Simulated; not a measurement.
# How long does r²SCAN take for AlSiH2O2Cl?

AlSiH2O2Cl (SMILES O=[SiH][O][AlH][Cl]) has 7 atoms, and is taken here as neutral and with spin multiplicity 1. A run at the r²SCAN-D4/def2-SVP level (92 basis functions) needed 6.3 s, on 1 thread of an AMD EPYC (Zen 3). Every run below took under ten seconds.

Neighbour distances include: Al–Cl 2.02 Å, Si–O 1.50 to 1.62 Å, Al–O 1.68 Å, Si–H 1.44 Å. Single points, computed with an electronic-structure code. Hardware for each run: 1 thread of an AMD EPYC (Zen 3).

| Method | Basis | Energy (hartree) | Wall time | Notes |
| --- | --- | --- | --- | --- |
| r²SCAN-D4 | def2-SVP (92 functions) | −1143.35085 | 6.3 s | no search from other starts |
| HF | STO-3G (39 functions) | −1128.12720 | 0.74 s |  |

No cost ratio is given, since the runs differ in settings.

The r²SCAN-D4/def2-SVP run was launched with `dft run input.yaml --threads 1 --pin off --max-ram 2610MiB --events-out events.jsonl --progress --plain --runs-dir runs`.

Each time is the wall time of a single run on a shared host, where other jobs can slow it. The times of the program are those of a development build of December 2026. Unless noted, its times include a search for a lower state from other starts. Results belong to these settings; their convergence is not shown here.
